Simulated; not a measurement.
# Cd6H18Se6 at 3 levels of theory: results, times and hardware

Cd6H18Se6 has 30 atoms, and is taken here with a charge of +1 and with spin multiplicity 2. A run at the B3LYP-D4/def2-TZVP level (636 basis functions) took 24 s, on one NVIDIA H100 GPU and 2 threads of an AMD EPYC 7R13 (Zen 3), building on an earlier run.

Neighbour distances: Cd–Se 2.68 to 3.12 Å, Cd–H 1.68 to 1.69 Å, Se–H 1.47 Å, H–H 0.76 Å. No bond of normal length joins Cd6H12Se6, H2, H2 and H2, which come within 2.44 Å. Single points, computed with an electronic-structure code. Settings: def2-TZVP (636 functions); unrestricted; no search from other starts; density fitting; core potential. Each run used one NVIDIA H100 GPU and 2 threads of an AMD EPYC 7R13 (Zen 3).
- PBE-D4 (started from an earlier run): 17 s; energy −15424.45040 hartree
- B3LYP-D4 (started from an earlier run): 24 s; energy −15427.23144 hartree
- PBE0-D4: 35 s; energy −15424.85590 hartree

No ratio to PBE-D4 is drawn for B3LYP-D4 or PBE0-D4, because of different settings or a start from an earlier run.

The B3LYP-D4 run was launched with `dft run in.yaml --threads 2 --pin off --events-out ev --progress --plain --max-ram 32768MiB --backend cuda --devices 0, --max-vram 18GiB`.

Times are wall-clock times, each measured once on a host shared with other jobs, which makes it rough. Other jobs may have used the GPU too. The times of the program are those of a development build of December 2026. The results hold for the settings shown, and need not be converged.
